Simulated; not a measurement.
# Timings for CH2AlSiSn: r²SCAN and PBE0

CH2AlSiSn (SMILES [CH2]1[Al]2[Sn-]=[Si]12) has 6 atoms, and is taken here with a charge of −1 and with spin multiplicity 3, which need not be its ground state. A run at the PBE0/def2-TZVPD level (197 basis functions) took 53 s, on 2 threads of an Arm Neoverse V2. Every run below took under a minute.

Neighbour distances include: Sn–Si 2.55 Å, Al–Sn 2.70 Å, Al–Si 2.64 Å, Si–C 1.96 Å. Single point, computed with an electronic-structure code. Settings: def2-TZVPD (197 functions); unrestricted; core potential. PBE0 took 53 s on 2 threads of an Arm Neoverse V2. Result: energy −785.28349 hartree.

Another geometry was used too. Neighbour distances include: Sn–Si 2.46 Å, Al–Sn 2.56 Å, Al–Si 2.59 Å, Si–C 1.95 Å. Single point, computed with an electronic-structure code. Settings: def2-SVPD (116 functions); unrestricted; no search from other starts; core potential. r²SCAN-D4 took 9.6 s on 2 threads of an Arm Neoverse V2. Result: energy −785.33213 hartree.

The highest filled level lies above zero in at least one run, where the extra charge is then held only by the finite basis.

The PBE0/def2-TZVPD run was launched with `dft run input.yaml --threads 2 --pin off --max-ram 4350MiB --events-out events.jsonl --progress --plain --runs-dir runs`.

Each time is the wall time of a single run on a shared host, where other jobs can slow it. The program was a development build of December 2026, and later builds may differ in speed. Unless noted, its times include a search for a lower state from other starts. The results hold for the settings shown, and need not be converged.
